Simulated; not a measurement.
# How long does CCSD(T) take for C2H9BOSi?

C2H9BOSi (SMILES B[Si](C)(C)O) has 14 atoms, and is taken here as neutral and with spin multiplicity 1. A run at the CCSD(T)/def2-SVP level (119 basis functions) took 32 s, on 2 threads of an AMD EPYC (Zen 3). Every run below took under a minute.

Neighbour distances include: Si–O 1.69 Å, Si–C 1.88 to 1.90 Å, B–Si 2.02 Å, O–H 0.96 Å. Single points, computed with an electronic-structure code. Each run used 2 threads of an AMD EPYC (Zen 3).

| Method | Basis | Energy (hartree) | Correlation energy (hartree) | Wall time | Notes |
| --- | --- | --- | --- | --- | --- |
| MP2 | def2-TZVPP (292 functions) | −470.39779 | −0.82028 | 19 s | 9 frozen orbitals |
| CCSD(T) | def2-SVP (119 functions) | −469.99726 | −0.73992 | 32 s | 9 frozen orbitals |

No cost ratio is given, since the runs differ in settings.

Another geometry was used too. Neighbour distances include: Si–O 1.65 Å, Si–C 1.91 to 1.92 Å, B–Si 1.96 Å, O–H 0.95 Å. Single point, run with an electronic-structure code. Settings: def2-SVP (119 functions); no search from other starts. r²SCAN-D4 took 4.5 s on 2 threads of an AMD EPYC (Zen 3). Result: energy −470.84606 hartree, HOMO–LUMO gap 3.47 eV.

The CCSD(T)/def2-SVP run was launched with `dft run input.yaml --threads 2 --pin off --max-ram 5220MiB --events-out events.jsonl --progress --plain --runs-dir runs`.

Times are wall-clock times, each measured once on a shared host, where other jobs can slow it. The program was a development build of December 2026, and later builds may differ in speed. Unless noted, its times include a search for a lower state from other starts. Results belong to these settings; their convergence is not shown here.
